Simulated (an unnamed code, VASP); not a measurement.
What r²SCAN cost for CsTlO2

The system is a crystal of composition CsTlO2. A relaxation of cell and atoms at the r²SCAN+rVV10 level (8 atoms, 6×6×6 k mesh) took 2.3 h in VASP, with 1 MPI rank on an AMD EPYC (Zen 5).

Starting cell: 8 atoms, space group I4_1/amd, edges of 6.416 Å, angles of 126.4°, 126.4° and 79.2°, 20.67 Å³ per atom. Relaxation of cell and atoms, run with VASP 6.6.1. Settings: plane waves to 660 eV with PAW (Cs_sv, O, Tl_d); a 6×6×6 k mesh; no spin polarisation. r²SCAN+rVV10 took 2.3 h with 1 MPI rank on an AMD EPYC (Zen 5). Result: relaxed volume 20.80 Å³/atom, gap 2.20 eV.

The time of r²SCAN+rVV10 includes a first relaxation with PBE, which took 26 min.

Starting cell: 8 atoms, edges of 6.422, 6.351 and 6.341 Å, angles of 126.7°, 126.2° and 79.3°, 20.18 Å³ per atom. Relaxation of cell and atoms, computed with the unnamed code. Settings: plane waves to 420 eV with PAW; a 4×4×4 k mesh; no spin polarisation; PBEsol. Result: relaxed volume 22.31 Å³/atom, gap 1.37 eV.

Each step of the r²SCAN+rVV10 run was launched with:
    mpirun -np 1 vasp_std > vasp.out

Each time is the wall time of a single run on a shared host, where other jobs can slow it. Gaps are read on the k mesh, which can miss the band edges. The results hold for the settings shown, and need not be converged.
